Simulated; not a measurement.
# The cost of calculations on C9H24AlAs

C9H24AlAs has 35 atoms, and is taken here with a charge of +1 and with spin multiplicity 2. A run at the PBE0-D4/def2-SVP level (296 basis functions) took 38 s, on 4 threads of an Arm Neoverse V1. Every run below took under a minute.

Neighbour distances include: Al–As 2.62 Å, C–As 1.96 Å, Al–C 2.01 Å, C–C 1.54 Å. Single points, run with an electronic-structure code. Settings: def2-SVP (296 functions); unrestricted; no search from other starts. Each one ran with 4 threads of an Arm Neoverse V1.

| Method | Energy (hartree) | Wall time | Notes |
| --- | --- | --- | --- |
| PBE-D4 | −2833.87854 | 15 s | started from an earlier run |
| PBE0-D4 | −2834.03736 | 38 s |  |

No ratio is drawn from the two times, since the runs differ in settings.

The PBE0-D4 run was launched with `dft run in.yaml --threads 4 --pin off --events-out ev --progress --plain --max-ram 6963MiB`.

Each time is the wall time of a single run on a shared host, where other jobs can slow it. The times of the program are those of a development build of December 2026. The results hold for the settings shown, and need not be converged.
